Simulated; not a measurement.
# GaH3Te at 6 levels of theory: results, times and hardware

GaH3Te has 5 atoms, and is taken here as neutral and with spin multiplicity 1. A run at the CCSD(T)/def2-TZVPP level (140 basis functions) needed 31 s, on 2 threads of an Arm Neoverse V2. Every run below took under a minute.

Neighbour distances: Ga–Te 2.31 Å, Ga–H 1.55 Å, H–H 0.75 Å. No bond of normal length joins GaHTe and H2, which come within 3.19 Å. Single points, run with an electronic-structure code. Settings: def2-TZVPP (140 functions); core potential. Each one ran with 2 threads of an Arm Neoverse V2.

| Method | Energy (hartree) | Correlation energy (hartree) | HOMO–LUMO gap (eV) | Wall time | Notes |
| --- | --- | --- | --- | --- | --- |
| PBE-D4 | −2194.38163 | – | – | 1.4 s |  |
| r²SCAN-D4 | −2194.77588 | – | – | 3.1 s |  |
| B3LYP-D4 | −2194.83592 | – | – | 2.0 s |  |
| PBE0-D4 | −2194.43828 | – | 4.79 | 1.9 s |  |
| ωB97M-V | −2194.53385 | – | – | 7.0 s |  |
| CCSD(T) | −2192.71164 | −0.71223 | – | 31 s | 13 frozen orbitals |

On like hardware and at like settings, r²SCAN-D4 took about 2.1 times as long as PBE-D4, ωB97M-V about 4.8 times and CCSD(T) about 21 times.

The CCSD(T) run was launched with `dft run in.yaml --threads 2 --pin off --events-out ev --progress --plain --max-ram 4352MiB`.

Each time is the wall time of a single run on a shared host, where other jobs can slow it. The times of the program are those of a development build of December 2026. Unless noted, its times include a search for a lower state from other starts. Results belong to these settings; their convergence is not shown here.
